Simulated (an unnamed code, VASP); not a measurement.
# The cost of calculations on RbK2LaV2O8

The system is a crystal of composition RbK2LaV2O8. A run at the r²SCAN level (14 atoms, 4×4×3 k mesh) took 40 s in the unnamed code, on 1 thread of an Arm Neoverse V2.

Starting cell: 14 atoms, space group P-3m1, edges of 6.191, 6.191 and 7.971 Å, angles of 90°, 90° and 120°, 18.90 Å³ per atom. Relaxation of the atoms, run with VASP 6.6.1. Settings: plane waves to 520 eV with PAW (K_sv, La, O, Rb_sv, V_sv); a 4×4×3 k mesh; no spin polarisation; PBE. Result: gap 3.41 eV.

Cell: 14 atoms, space group P-3m1, edges of 6.191, 6.191 and 7.971 Å, angles of 90°, 90° and 120°, 18.90 Å³ per atom. Single point with forces, stress, populations, fields on a grid and field gradients, computed with the unnamed code. Settings: plane waves to 500 eV with PAW; a 4×4×3 k mesh; no spin polarisation. r²SCAN took 40 s on 1 thread of an Arm Neoverse V2. Result: gap 3.82 eV, pressure −3.0 GPa, largest force 0.479 eV/Å.

The r²SCAN run was launched with `dft run input.yaml --threads 1 --pin off --max-ram 2560MiB --backend cpu --events-out ev --progress --plain --runs-dir out`.

Each time is the wall time of a single run on a host shared with other jobs, which makes it rough. The unnamed code was a development build of December 2026, and later builds may differ in speed. Gaps are read on the k mesh, which can miss the band edges. The results hold for the settings shown, and need not be converged.
